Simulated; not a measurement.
# The cost of calculations on Cu2S3

Cu2S3 has 5 atoms, and is taken here as neutral and with spin multiplicity 1. A run at the CCSD(T)/def2-TZVP level (201 basis functions) took 1.8 min, on 4 threads of an Arm Neoverse V2, building on an earlier run. Every run below took under five minutes.

Neighbour distances: Cu–Cu 2.50 Å, Cu–S 2.15 to 2.27 Å, S–S 2.07 Å. Single points, computed with an electronic-structure code. Settings: no search from other starts. Each run used 4 threads of an Arm Neoverse V2.

| Method | Basis | Energy (hartree) | Correlation energy (hartree) | HOMO–LUMO gap (eV) | Dipole (D) | Wall time | Notes |
| --- | --- | --- | --- | --- | --- | --- | --- |
| LDA | def2-TZVP (201 functions) | −4466.18476 | – | 0.24 | – | 1.9 s | started from an earlier run |
| PBE-D4 | def2-TZVP (201 functions) | −4474.79599 | – | 0.30 | 1.56 | 3.5 s | started from an earlier run; also forces |
| r²SCAN-D4 | def2-TZVP (201 functions) | −4475.67016 | – | 0.43 | – | 9.0 s | started from an earlier run |
| HF | STO-3G (63 functions) | −4420.27641 | – | 6.36 | – | 1.3 s |  |
| PBE0-D4 | def2-TZVP (201 functions) | −4474.84794 | – | 1.97 | – | 7.5 s | started from an earlier run |
| r²SCAN0-D4 | def2-TZVP (201 functions) | −4475.51907 | – | 2.06 | – | 11 s | started from an earlier run |
| B2PLYP | def2-TZVP (201 functions) | −4474.77106 | – | – | – | 8.5 s | 33 frozen orbitals; started from an earlier run |
| RPA@PBE | def2-TZVP (201 functions) | −4472.32019 | −1.98410 | – | – | 17 s | 33 frozen orbitals; started from an earlier run |
| CCSD(T) | def2-TZVP (201 functions) | −4471.91224 | −1.43179 | – | – | 1.8 min | 33 frozen orbitals; started from an earlier run |

No ratio to PBE-D4/def2-TZVP is drawn for the higher levels, since the runs differ in settings.

The CCSD(T)/def2-TZVP run was launched with `dft run in.yaml --threads 4 --pin off --events-out ev --progress --plain --max-ram 4787MiB`.

Each time is the wall time of a single run on a shared host, where other jobs can slow it. The times of the program are those of a development build of December 2026. The results hold for the settings shown, and need not be converged.
